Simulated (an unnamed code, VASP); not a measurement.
# How long does r²SCAN take for La2Zn5Sn?

The system is a crystal of composition La2Zn5Sn. A relaxation of cell and atoms at the r²SCAN level (16 atoms, 5×5×3 k mesh) took 2.3 min in the unnamed code, on 6 threads of an Intel Xeon Platinum 8488C (Sapphire Rapids).

Starting cell: 16 atoms, space group Cmcm, edges of 8.680, 8.680 and 9.134 Å, angles of 90°, 90° and 149.6°, 21.76 Å³ per atom. Relaxation of cell and atoms, run with the unnamed code. Settings: plane waves to 500 eV with PAW (an earlier set); a 5×5×3 k mesh; no spin polarisation. r²SCAN took 2.3 min on 6 threads of an Intel Xeon Platinum 8488C (Sapphire Rapids). Result: relaxed volume 21.58 Å³/atom, no gap.

Another cell: 16 atoms, space group P1, edges of 4.600, 8.774 and 9.234 Å, angles of 90°, 90° and 74.8°, 22.48 Å³ per atom. Single point with forces and stress, computed with VASP 6.6.1. Settings: plane waves to 400 eV with PAW (La, Sn_d, Zn); a 3×2×2 k mesh; no spin polarisation; PBE. Result: no gap, pressure −0.8 GPa, largest force 1.704 eV/Å.

The forces show that the atoms are well away from equilibrium.

The r²SCAN run was launched with `dft run input.yaml --threads 6 --pin off --max-ram 14336MiB --backend cpu --events-out ev --progress --plain --runs-dir out`.

Times are wall-clock times, each measured once on a shared host, where other jobs can slow it. The unnamed code was a development build of December 2026, and later builds may differ in speed. The 3×2×2 mesh is coarse. The results hold for the settings shown, and need not be converged.
